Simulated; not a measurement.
# GaSi52 at 2 levels of theory: results, times and hardware

The system is a supercell of composition GaSi52 with a charge of +2 per cell. A run at the HSE06 level (53 atoms, 1×1×1 shifted k mesh) finished in 35 s, on one NVIDIA H100 GPU and 4 threads of an AMD EPYC 7R13 (Zen 3), building on an earlier run.

Cell: 53 atoms, edges of 11.603 Å, angles of 60°, 20.84 Å³ per atom. Single points with forces, computed with an electronic-structure code. Settings: spin-polarised; total moment held. Each one ran with one NVIDIA H100 GPU and 4 threads of an AMD EPYC 7R13 (Zen 3).
- r²SCAN (plane waves to 500 eV with PAW (an earlier set); 2×2×2 shifted mesh): 5.9 s; no gap, largest force 0.140 eV/Å, net moment 1.00 μB
- HSE06 (plane waves to 420 eV with PAW (an earlier set); 1×1×1 shifted mesh; started from an earlier run; also populations, field gradients and analysis of states): 35 s; largest force 0.435 eV/Å

No ratio is drawn from the two times, since the runs differ in settings. At one k point in this cell, the results of HSE06 may be off.

Times are wall-clock times, each measured once on a host shared with other jobs, which makes it rough. Other jobs may have used the GPU too. The program was a development build of December 2026, and later builds may differ in speed. With spin, its times can include a search for a lower state. Results belong to these settings; their convergence is not shown here.
